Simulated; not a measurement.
C3H9B at 3 levels of theory: results, times and hardware

C3H9B has 13 atoms, and is taken here with a charge of +1 and with spin multiplicity 2. A run at the PBE0-D4/def2-TZVP level (178 basis functions) needed 5.5 s, on 4 threads of an Arm Neoverse V2, building on an earlier run.

Neighbour distances: C–C 1.53 to 1.56 Å, B–C 1.56 Å, C–H 1.11 Å, B–H 1.22 Å. Single points, computed with an electronic-structure code. Settings: def2-TZVP (178 functions); unrestricted; no search from other starts; started from an earlier run. Each one ran with 4 threads of an Arm Neoverse V2.

Method     Energy (hartree)  Wall time
PBE-D4     −144.00378        2.9 s
r²SCAN-D4  −144.11866        10 s
PBE0-D4    −144.02426        5.5 s

No ratio to PBE-D4 is drawn for r²SCAN-D4 or PBE0-D4, because of a start from an earlier run.

The PBE0-D4 run was launched with:
    dft run in.yaml --threads 4 --pin off --events-out ev --progress --plain --max-ram 3916MiB

Each time is the wall time of a single run on a host shared with other jobs, which makes it rough. The program was a development build of December 2026, and later builds may differ in speed. Results belong to these settings; their convergence is not shown here.
